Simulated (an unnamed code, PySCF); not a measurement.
What PBE and CCSD(T) cost for CH4BFO

CH4BFO has 8 atoms, and is taken here as neutral and with spin multiplicity 1. A run at the CCSD(T)/def2-TZVPP level (180 basis functions) needed 51 s in the unnamed code, on 2 threads of an Arm Neoverse V1.

Neighbour distances include: B–F 1.34 Å, B–O 1.35 Å, B–C 1.56 Å, O–H 0.96 Å. Single points, run with the unnamed code. Hardware for each run: 2 threads of an Arm Neoverse V1.

Method     Basis                       Energy (hartree)  Correlation energy (hartree)  HOMO–LUMO gap (eV)  Wall time  Notes
LDA        def2-TZVPP (180 functions)  −238.82758        –                             –                   1.0 s
PBE-D4     def2-TZVPP (180 functions)  −240.39334        –                             –                   1.7 s
B97M-V     def2-TZVPP (180 functions)  −240.62024        –                             –                   7.0 s
r²SCAN-D4  def2-TZVPP (180 functions)  −240.54697        –                             –                   3.1 s
B3LYP-D4   def2-TZVPP (180 functions)  −240.68219        –                             –                   2.2 s
PBE0-D4    def2-TZVPP (180 functions)  −240.40744        –                             10.65               2.2 s
ωB97M-V    def2-TZVPP (180 functions)  −240.58436        –                             –                   7.0 s
B2PLYP     def2-TZVPP (180 functions)  −240.50381        –                             –                   3.8 s      4 frozen orbitals
MP2        def2-QZVPP (348 functions)  −240.26032        −0.82392                      –                   14 s       4 frozen orbitals
RPA@PBE    def2-TZVPP (180 functions)  −240.58167        −1.19851                      –                   3.9 s      4 frozen orbitals
CCSD(T)    def2-TZVPP (180 functions)  −240.23466        −0.80937                      –                   51 s       4 frozen orbitals

With matching settings and hardware, B2PLYP/def2-TZVPP took about 2.2 times as long as PBE-D4/def2-TZVPP, RPA@PBE/def2-TZVPP about 2.3 times and CCSD(T)/def2-TZVPP about 30 times. No ratio to PBE-D4/def2-TZVPP is drawn for MP2/def2-QZVPP, since the runs differ in settings.

Neighbour distances include: B–F 1.34 Å, B–O 1.35 Å, B–C 1.56 Å, O–H 0.96 Å. Single points, run with PySCF 2.14.0. Hardware for each run: 1 thread of an Intel Xeon at 2.5 GHz (Skylake/Cascade Lake).

Method   Basis                      Energy (hartree)  Correlation energy (hartree)  HOMO–LUMO gap (eV)  Dipole (D)  Notes
HF       def2-SVP (76 functions)    −239.13519        –                             18.39               0.48        also forces
PBE0     def2-SVP (76 functions)    −240.11958        –                             11.01               0.55        also forces
MP2      def2-SVPD (118 functions)  −239.77080        −0.62389                      –                   –           4 frozen orbitals; also forces
CCSD(T)  6-31G* (64 functions)      −239.89766        −0.58841                      –                   –           4 frozen orbitals

No ratio to HF/def2-SVP is drawn for PBE0/def2-SVP, MP2/def2-SVPD or CCSD(T)/6-31G*, because of different settings or possibly different loads on the hosts. A busy host probably lengthened the runs of MP2/def2-SVPD and CCSD(T)/6-31G*.

Neighbour distances at the start include: B–F 1.32 Å, B–O 1.41 Å, B–C 1.60 Å, O–H 1.01 Å. Geometry optimisations, run with the unnamed code.

Method     Basis                    Energy (hartree)  Dipole (D)  Wall time  Hardware
LDA        def2-SVP (76 functions)  −238.53889        0.59        16 s       1 thread, Intel Xeon 6975P-C (Granite Rapids)
r²SCAN-D4  def2-SVP (76 functions)  −240.25524        0.55        6.4 s      2 threads, AMD EPYC 9R45 (Zen 5)
B3LYP-D4   6-31G* (68 functions)    −240.55984        0.57        27 s       1 thread, Arm Neoverse V1

No ratio to LDA/def2-SVP is drawn for r²SCAN-D4/def2-SVP or B3LYP-D4/6-31G*, since the runs differ in hardware or settings.

The CCSD(T)/def2-TZVPP run was launched with:
    dft run in.yaml --threads 2 --pin off --events-out ev --progress --plain --max-ram 4352MiB

Times are wall-clock times, each measured once on a host shared with other jobs, which makes it rough. The times of the unnamed code are those of a development build of December 2026. Unless noted, its times include a search for a lower state from other starts. The results hold for the settings shown, and need not be converged.
